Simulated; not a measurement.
# How long does CCSD(T) take for CdSe2?

CdSe2 has 3 atoms, and is taken here with a charge of −1 and with spin multiplicity 2. A run at the CCSD(T)/def2-SVPD level (116 basis functions) finished in 32 s, on 4 threads of an Arm Neoverse V1, building on an earlier run. Every run below took under a minute.

Neighbour distances: Cd–Se 2.41 Å. Single points, computed with an electronic-structure code. Settings: unrestricted; no search from other starts; core potential; started from an earlier run. Each run used 4 threads of an Arm Neoverse V1.

| Method | Basis | Energy (hartree) | Correlation energy (hartree) | Wall time | Notes |
| --- | --- | --- | --- | --- | --- |
| LDA | def2-TZVPD (154 functions) | −4963.88705 | – | 1.8 s |  |
| PBE-D4 | def2-TZVPD (154 functions) | −4970.29760 | – | 3.5 s |  |
| r²SCAN-D4 | def2-TZVPD (154 functions) | −4971.04438 | – | 8.0 s |  |
| BHLYP-D4 | def2-TZVPD (154 functions) | −4970.88522 | – | 11 s |  |
| PBE0-D4 | def2-TZVPD (154 functions) | −4970.43051 | – | 6.0 s |  |
| ωB97M-V | def2-TZVPD (154 functions) | −4970.66155 | – | 48 s |  |
| PBE-QIDH | def2-TZVPD (154 functions) | −4969.66190 | – | 12 s | 18 frozen orbitals |
| MP2 | def2-TZVPD (154 functions) | −4967.69373 | −1.02258 | 7.0 s | 18 frozen orbitals |
| RPA@PBE | def2-TZVPD (154 functions) | −4968.06072 | −1.46717 | 7.0 s | 18 frozen orbitals |
| CCSD(T) | def2-SVPD (116 functions) | −4966.90441 | −0.85885 | 32 s | 18 frozen orbitals |

No ratio to PBE-D4/def2-TZVPD is drawn for the higher levels, because of different settings or a start from an earlier run.

The CCSD(T)/def2-SVPD run was launched with `dft run in.yaml --threads 4 --pin off --events-out ev --progress --plain --max-ram 3916MiB`.

Times are wall-clock times, each measured once on a shared host, where other jobs can slow it. The times of the program are those of a development build of December 2026. Results belong to these settings; their convergence is not shown here.
